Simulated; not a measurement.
# C6H7B: results and run times by method

C6H7B (SMILES BC(=C)C(=C)C#C) has 14 atoms, and is taken here as neutral and with spin multiplicity 1. A run at the r²SCAN-D4/def2-SVP level (133 basis functions) needed 2.6 s, on 2 threads of an Intel Xeon Platinum 8488C (Sapphire Rapids). Every run below took under ten seconds.

Neighbour distances: C–C 1.20 to 1.48 Å, B–C 1.55 Å, C–H 1.05 to 1.08 Å, B–H 1.17 Å. Single points, computed with an electronic-structure code. Each run used 2 threads of an Intel Xeon Platinum 8488C (Sapphire Rapids).

| Method | Basis | Energy (hartree) | HOMO–LUMO gap (eV) | Wall time | Notes |
| --- | --- | --- | --- | --- | --- |
| r²SCAN-D4 | def2-SVP (133 functions) | −257.20233 | 3.25 | 2.6 s | no search from other starts |
| HF | STO-3G (42 functions) | −252.69111 | – | 0.30 s |  |

No cost ratio is given, since the runs differ in settings.

The r²SCAN-D4/def2-SVP run was launched with `dft run input.yaml --threads 2 --pin off --max-ram 5220MiB --events-out events.jsonl --progress --plain --runs-dir runs`.

Times are wall-clock times, each measured once on a host shared with other jobs, which makes it rough. The times of the program are those of a development build of December 2026. Unless noted, its times include a search for a lower state from other starts. The results hold for the settings shown, and need not be converged.
